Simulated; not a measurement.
# What PBEsol and HSE06 cost for GaAl3N4

The system is a periodic cell of composition GaAl3N4. A run at the HSE06 level (96 atoms, 1×1×1 shifted k mesh) took 92 s, on one NVIDIA H100 GPU and 2 threads of an AMD EPYC 7R13 (Zen 3).

Cell: 96 atoms, space group P1, edges of 9.387, 10.840 and 10.084 Å, angles of 90°, 10.69 Å³ per atom. Single point with forces, populations and analysis of states, computed with an electronic-structure code. Settings: plane waves to 420 eV with PAW; a 1×1×1 shifted k mesh; no spin polarisation; symmetry off. HSE06 took 92 s on one NVIDIA H100 GPU and 2 threads of an AMD EPYC 7R13 (Zen 3). Result: gap 5.84 eV, largest force 0.073 eV/Å.

Starting cell: 96 atoms, space group P1, edges of 9.393, 10.846 and 10.068 Å, angles of 90°, 10.68 Å³ per atom. Relaxation of the atoms and part of the cell, computed with an electronic-structure code. Further output: populations. Settings: plane waves to 420 eV with PAW; a 1×1×1 shifted k mesh; no spin polarisation; symmetry off. PBEsol took 40 s on one NVIDIA H100 GPU and 2 threads of an AMD EPYC 7R13 (Zen 3). Result: relaxed volume 10.69 Å³/atom, gap 4.40 eV.

The HSE06 run was launched with `dft run in.yaml --threads 2 --pin off --max-ram 30400MiB --runs-dir r --events-out ev --progress --plain --backend cuda --devices 0, --max-vram 18GiB`.

Times are wall-clock times, each measured once on a host shared with other jobs, which makes it rough. Other jobs may have used the GPU too. The program was a development build of December 2026, and later builds may differ in speed. Gaps are read on the k mesh, which can miss the band edges. Results belong to these settings; their convergence is not shown here.
